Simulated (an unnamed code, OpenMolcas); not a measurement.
# The cost of calculations on SiN2H4F

SiN2H4F (SMILES N[Si](N)F) has 8 atoms, and is taken here as neutral and with spin multiplicity 2. A run at the CCSD(T)/def2-SVP level (80 basis functions) finished in 20 s in the unnamed code, on 1 thread of an Arm Neoverse V1.

Neighbour distances: Si–F 1.64 Å, Si–N 1.71 to 1.73 Å, N–H 1.01 to 1.02 Å. Single points, run with the unnamed code. Settings: def2-SVP (80 functions); unrestricted. Each run used 1 thread of an Arm Neoverse V1.

| Method | Energy (hartree) | Correlation energy (hartree) | Wall time | Notes |
| --- | --- | --- | --- | --- |
| BLYP | −501.00291 | – | 3.3 s |  |
| PBE | −500.67947 | – | 3.0 s |  |
| r²SCAN | −500.93244 | – | 7.5 s |  |
| HF | −499.42309 | – | 1.1 s |  |
| B3LYP | −501.07587 | – | 3.9 s |  |
| PBE0-D4 | −500.72055 | – | 4.2 s |  |
| ωB97M-V | −500.96522 | – | 20 s |  |
| B2PLYP | −500.74499 | – | 4.5 s | 8 frozen orbitals |
| MP2 | −500.02649 | −0.60340 | 1.2 s | 8 frozen orbitals |
| RPA@PBE | −500.32543 | −0.94287 | 6.6 s | 8 frozen orbitals |
| CCSD(T) | −500.06855 | −0.64547 | 20 s | 8 frozen orbitals |

No ratio to PBE is drawn for the higher levels, because of different settings or searches for a lower state. MP2 gives 93 % of the correlation energy of CCSD(T).

Another geometry was used too. Neighbour distances: Si–F 1.61 Å, Si–N 1.70 to 1.71 Å, N–H 1.01 Å. Single points, computed with OpenMolcas 26.06. Settings: def2-SVPD (119 functions); unrestricted. Hardware for each run: 1 thread of an Intel Xeon Platinum 8375C (Ice Lake).

| Method | Energy (hartree) | Dipole (D) | Notes |
| --- | --- | --- | --- |
| PBE | −500.71339 | 2.04 | also forces |
| r²SCAN | −500.96169 | 2.02 |  |
| HF | −499.45025 | 2.05 | also forces |
| PBE0 | −500.74681 | 2.05 | also forces |

On like hardware and at like settings, PBE0 took about as long as PBE. No ratio to PBE is drawn for r²SCAN, since the runs differ in settings.

The CCSD(T)/def2-SVP run was launched with `dft run in.yaml --threads 1 --pin off --max-ram 3480MiB --events-out events.jsonl --progress --plain --runs-dir runs`.

Times are wall-clock times, each measured once on a shared host, where other jobs can slow it. The unnamed code was a development build of December 2026, and later builds may differ in speed. Unless noted, its times include a search for a lower state from other starts. Results belong to these settings; their convergence is not shown here.
